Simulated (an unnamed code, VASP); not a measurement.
# The cost of calculations on BaTlO2

The system is a crystal of composition BaTlO2. A run at the r²SCAN level (16 atoms, 9×6×3 k mesh) finished in 5.9 min in the unnamed code, on 1 thread of an Intel Xeon Platinum 8259CL (Cascade Lake), building on an earlier run.

Cell: 16 atoms, space group Pnma, edges of 3.790, 6.388 and 12.375 Å, angles of 90°, 18.73 Å³ per atom. Single point with forces, stress, DOS, Bader charges, populations and fields on a grid, run with the unnamed code. Settings: plane waves to 500 eV with PAW; a 9×6×3 k mesh; no spin polarisation; started from an earlier run. r²SCAN took 5.9 min on 1 thread of an Intel Xeon Platinum 8259CL (Cascade Lake). Result: no gap, pressure 1.1 GPa, largest force 1.013 eV/Å.

The forces show that the atoms are well away from equilibrium.

Another cell: 16 atoms, space group Pnma, edges of 3.762, 6.340 and 12.283 Å, angles of 90°, 18.31 Å³ per atom. Single point with forces and stress, run with VASP 6.6.1. Settings: plane waves to 600 eV with PAW (Ba_sv, O, Tl_d); a 9×6×3 k mesh; no spin polarisation; PBE with 1 MPI rank on an Intel Xeon. Result: no gap, pressure 6.4 GPa, largest force 1.199 eV/Å.

The forces show that the atoms are well away from equilibrium.

The r²SCAN run was launched with `dft run input.yaml --threads 1 --pin off --max-ram 2560MiB --backend cpu --events-out ev --progress --plain --runs-dir out`.

Each time is the wall time of a single run on a shared host, where other jobs can slow it. The unnamed code was a development build of December 2026, and later builds may differ in speed. Results belong to these settings; their convergence is not shown here.
